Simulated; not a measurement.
# Timings for CoSi11N16H: PBE, r²SCAN and more

The system is a supercell of composition CoSi11N16H with a charge of +1 per cell. A run at the r²SCAN level (29 atoms, 1×1×1 shifted k mesh) needed 43 s, on 8 threads of an Arm Neoverse V2. Every run below took under a minute.

Cell: 29 atoms, edges of 7.663, 7.663 and 5.852 Å, angles of 90°, 90° and 120°, 10.26 Å³ per atom. Single points with forces, computed with an electronic-structure code. Settings: a 1×1×1 shifted k mesh; spin-polarised; total moment held. Hardware for each run: 8 threads of an Arm Neoverse V2.

| Method | Basis | Gap (eV) | Largest force (eV/Å) | Net moment (μB) | Wall time |
| --- | --- | --- | --- | --- | --- |
| LDA | PAW (an earlier set), 420 eV | 0.39 | 0.360 | 1.00 | 3.5 s |
| PBE | PAW (an earlier set), 550 eV | 0.48 | 0.022 | 1.00 | 4.9 s |
| r²SCAN | PAW (an earlier set), 500 eV | 0.80 | 0.319 | 1.00 | 43 s |

No ratio to PBE is drawn for r²SCAN, since the runs differ in settings.

The r²SCAN run was launched with `dft run input.yaml --threads 8 --pin off --max-ram 18841MiB --backend cpu --events-out ev --progress --plain --runs-dir out`.

Times are wall-clock times, each measured once on a host shared with other jobs, which makes it rough. The program was a development build of December 2026, and later builds may differ in speed. With spin, its times can include a search for a lower state. Gaps lie between the cell's highest filled and lowest empty level on the k mesh. The 1×1×1 mesh is coarse, and a denser one would cost more. Some runs may not have reached the lowest state. The results hold for the settings shown, and need not be converged.
